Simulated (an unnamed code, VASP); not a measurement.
# What r²SCAN cost for Hf2Pb

The system is a crystal of composition Hf2Pb. A relaxation of cell and atoms at the r²SCAN level (6 atoms, 6×6×6 k mesh) finished in 4.9 min in the unnamed code, on 1 thread of an Intel Xeon at 2.5 GHz (Skylake/Cascade Lake).

Starting cell: 6 atoms, space group I4/mcm, edges of 5.585 Å, angles of 103.7°, 103.7° and 121.8°, 21.57 Å³ per atom. Relaxation of cell and atoms, computed with the unnamed code. Settings: plane waves to 500 eV with PAW; a 6×6×6 k mesh; no spin polarisation. r²SCAN took 4.9 min on 1 thread of an Intel Xeon at 2.5 GHz (Skylake/Cascade Lake). Result: relaxed volume 23.01 Å³/atom, no gap.

Starting cell: 6 atoms, space group I4/mcm, edges of 5.547 Å, angles of 103.8°, 103.8° and 121.6°, 21.15 Å³ per atom. Relaxation of cell and atoms, run with VASP 6.6.1. Settings: plane waves to 500 eV with PAW (Hf_pv, Pb_d); a 6×6×6 k mesh; no spin polarisation. PBEsol result: relaxed volume 22.42 Å³/atom, no gap.

The r²SCAN run was launched with `dft run input.yaml --threads 1 --pin off --max-ram 2560MiB --backend cpu --events-out ev --progress --plain --runs-dir out`.

Each time is the wall time of a single run on a shared host, where other jobs can slow it. The unnamed code was a development build of December 2026, and later builds may differ in speed. The results hold for the settings shown, and need not be converged.
